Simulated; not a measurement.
# The cost of calculations on MoNH3O3

MoNH3O3 has 8 atoms, and is taken here as neutral and with spin multiplicity 1. A run at the CCSD(T)/def2-TZVP level (182 basis functions) took 1.7 min, on 4 threads of an Arm Neoverse V2, building on an earlier run.

Neighbour distances: Mo–O 1.89 Å, Mo–N 1.64 Å, O–H 0.97 Å. Single points, run with an electronic-structure code. Settings: no search from other starts. Hardware for each run: 4 threads of an Arm Neoverse V2.

| Method | Basis | Energy (hartree) | Correlation energy (hartree) | HOMO–LUMO gap (eV) | Dipole (D) | Wall time | Notes |
| --- | --- | --- | --- | --- | --- | --- | --- |
| BLYP-D4 | def2-TZVP (182 functions) | −350.68107 | – | 4.60 | – | 1.9 s | core potential; started from an earlier run |
| PBE-D4 | def2-TZVP (182 functions) | −350.46665 | – | 4.62 | – | 1.6 s | core potential; started from an earlier run |
| B97M-V | def2-TZVP (182 functions) | −350.63189 | – | 5.16 | – | 6.5 s | core potential; started from an earlier run |
| r²SCAN-D4 | def2-TZVP (182 functions) | −350.61870 | – | 5.02 | 0.71 | 3.7 s | core potential; started from an earlier run; also forces |
| HF | STO-3G (50 functions) | −4213.07935 | – | 14.51 | – | 0.30 s |  |
| B3LYP-D4 | def2-TZVP (182 functions) | −350.73773 | – | 6.51 | – | 2.2 s | core potential; started from an earlier run |
| PBE0-D4 | def2-TZVP (182 functions) | −350.38598 | – | 7.03 | – | 2.1 s | core potential; started from an earlier run |
| ωB97M-V | def2-TZVP (182 functions) | −350.51485 | – | 11.59 | – | 7.5 s | core potential; started from an earlier run |
| B2PLYP | def2-TZVP (182 functions) | −350.42645 | – | – | – | 4.0 s | 4 frozen orbitals; core potential; started from an earlier run |
| RPA@PBE | def2-TZVP (182 functions) | −350.45879 | −2.04628 | – | – | 4.0 s | 4 frozen orbitals; core potential; started from an earlier run |
| CCSD(T) | def2-TZVP (182 functions) | −349.95505 | −1.45727 | – | – | 1.7 min | 4 frozen orbitals; core potential; started from an earlier run |

No ratio to PBE-D4/def2-TZVP is drawn for the higher levels, because of different settings or a start from an earlier run.

The CCSD(T)/def2-TZVP run was launched with `dft run in.yaml --threads 4 --pin off --events-out ev --progress --plain --max-ram 3916MiB`.

Times are wall-clock times, each measured once on a host shared with other jobs, which makes it rough. The program was a development build of December 2026, and later builds may differ in speed. Results belong to these settings; their convergence is not shown here.
